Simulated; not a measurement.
# How long does r²SCAN take for C4H3BrN2O?

C4H3BrN2O (SMILES O=Cn1cncc1Br) has 11 atoms, and is taken here as neutral and with spin multiplicity 1. A run at the r²SCAN-D4/def2-SVP level (145 basis functions) needed 3.9 s, on 2 threads of an Arm Neoverse V2. Every run below took under ten seconds.

Neighbour distances include: C–Br 1.87 Å, C–O 1.19 Å, C–N 1.29 to 1.39 Å, C–C 1.36 Å. Single points, computed with an electronic-structure code. Hardware for each run: 2 threads of an Arm Neoverse V2.

| Method | Basis | Energy (hartree) | HOMO–LUMO gap (eV) | Wall time | Notes |
| --- | --- | --- | --- | --- | --- |
| r²SCAN-D4 | def2-SVP (145 functions) | −2912.34689 | 3.74 | 3.9 s | no search from other starts |
| HF | STO-3G (56 functions) | −2877.30948 | – | 0.36 s |  |

No cost ratio is given, since the runs differ in settings.

The r²SCAN-D4/def2-SVP run was launched with `dft run input.yaml --threads 2 --pin off --max-ram 5220MiB --events-out events.jsonl --progress --plain --runs-dir runs`.

Times are wall-clock times, each measured once on a shared host, where other jobs can slow it. The times of the program are those of a development build of December 2026. Unless noted, its times include a search for a lower state from other starts. The results hold for the settings shown, and need not be converged.
